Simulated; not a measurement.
What r²SCAN and CCSD(T) cost for C2H8F3PSi2

C2H8F3PSi2 (SMILES FC(F)(F)C([SiH3])[SiH2]P) has 16 atoms, and is taken here as neutral and with spin multiplicity 1. A run at the CCSD(T)/def2-SVP level (164 basis functions) finished in 1.7 min, on 2 threads of an Intel Xeon at 2.7 GHz.

Neighbour distances include: Si–P 2.27 Å, Si–C 1.91 Å, C–F 1.35 Å, C–C 1.51 Å. Single points, computed with an electronic-structure code. Each one ran with 2 threads of an Intel Xeon at 2.7 GHz.

Method   Basis                       Energy (hartree)  Correlation energy (hartree)  Wall time  Notes
MP2      def2-TZVPP (393 functions)  −1299.01222       −1.48353                      26 s       20 frozen orbitals
CCSD(T)  def2-SVP (164 functions)    −1297.99902       −1.25488                      1.7 min    20 frozen orbitals

No cost ratio is given, since the runs differ in settings.

Another geometry was used too. Neighbour distances include: Si–P 2.24 Å, Si–C 1.91 to 1.92 Å, C–F 1.35 Å, C–C 1.48 Å. Single point, run with an electronic-structure code. Settings: def2-SVP (164 functions); no search from other starts. r²SCAN-D4 took 3.6 s on 2 threads of an Intel Xeon at 2.7 GHz. Result: energy −1300.08223 hartree.

The CCSD(T)/def2-SVP run was launched with:
    dft run input.yaml --threads 2 --pin off --max-ram 5220MiB --events-out events.jsonl --progress --plain --runs-dir runs

Times are wall-clock times, each measured once on a shared host, where other jobs can slow it. The times of the program are those of a development build of December 2026. Unless noted, its times include a search for a lower state from other starts. The results hold for the settings shown, and need not be converged.
